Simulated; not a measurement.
# What PBE and CCSD(T) cost for Ga3Al4

Ga3Al4 has 7 atoms, and is taken here with a charge of +1 and with spin multiplicity 1. A run at the CCSD(T)/def2-SVP level (168 basis functions) finished in 62 s, on 4 threads of an Arm Neoverse V1, building on an earlier run. Every run below took under five minutes.

Neighbour distances: Ga–Al 2.58 to 2.71 Å, Al–Al 2.76 to 2.97 Å. Single points, computed with an electronic-structure code. Settings: no search from other starts. Each one ran with 4 threads of an Arm Neoverse V1.

| Method | Basis | Energy (hartree) | Correlation energy (hartree) | HOMO–LUMO gap (eV) | Wall time | Notes |
| --- | --- | --- | --- | --- | --- | --- |
| PBE-D4 | def2-TZVP (292 functions) | −6742.75804 | – | 0.71 | 9.0 s | started from an earlier run; also forces |
| B97M-V | def2-TZVP (292 functions) | −6742.76676 | – | 0.86 | 29 s | started from an earlier run |
| r²SCAN-D4 | def2-TZVP (292 functions) | −6743.97567 | – | 0.81 | 17 s | started from an earlier run |
| HF | STO-3G (90 functions) | −6658.34931 | – | 6.86 | 6.0 s |  |
| CAM-B3LYP-D4 | def2-TZVP (292 functions) | −6744.42996 | – | 3.64 | 22 s | started from an earlier run |
| PBE0-D4 | def2-TZVP (292 functions) | −6742.92366 | – | 1.89 | 24 s | started from an earlier run |
| PBE-QIDH | def2-TZVP (292 functions) | −6741.51770 | – | – | 25 s | 47 frozen orbitals; started from an earlier run |
| MP2 | def2-TZVP (292 functions) | −6738.15456 | −0.99691 | – | 29 s | 47 frozen orbitals; started from an earlier run |
| CCSD(T) | def2-SVP (168 functions) | −6737.00777 | −0.94475 | – | 62 s | 47 frozen orbitals; started from an earlier run |

No ratio to PBE-D4/def2-TZVP is drawn for the higher levels, since the runs differ in settings.

The CCSD(T)/def2-SVP run was launched with `dft run in.yaml --threads 4 --pin off --events-out ev --progress --plain --max-ram 4787MiB`.

Each time is the wall time of a single run on a shared host, where other jobs can slow it. The program was a development build of December 2026, and later builds may differ in speed. Results belong to these settings; their convergence is not shown here.
